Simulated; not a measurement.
# How long does r²SCAN take for CH3BBrClSi?

CH3BBrClSi (SMILES [SiH2]=CB(Cl)Br) has 8 atoms, and is taken here as neutral and with spin multiplicity 1. A run at the r²SCAN-D4/def2-SVP level (111 basis functions) finished in 1.8 s, on 2 threads of an Arm Neoverse V2. Every run below took under ten seconds.

Neighbour distances include: B–Br 1.90 Å, B–Cl 1.76 Å, Si–C 1.78 Å, B–C 1.49 Å. Single points, run with an electronic-structure code. Hardware for each run: 2 threads of an Arm Neoverse V2.
- r²SCAN-D4 (def2-SVP, 111 functions; no search from other starts): 1.8 s; energy −3387.95571 hartree
- HF (STO-3G, 49 functions): 0.22 s; energy −3348.39603 hartree

No ratio is drawn from the two times, since the runs differ in settings.

The r²SCAN-D4/def2-SVP run was launched with `dft run input.yaml --threads 2 --pin off --max-ram 4350MiB --events-out events.jsonl --progress --plain --runs-dir runs`.

Times are wall-clock times, each measured once on a shared host, where other jobs can slow it. The program was a development build of December 2026, and later builds may differ in speed. Unless noted, its times include a search for a lower state from other starts. Results belong to these settings; their convergence is not shown here.
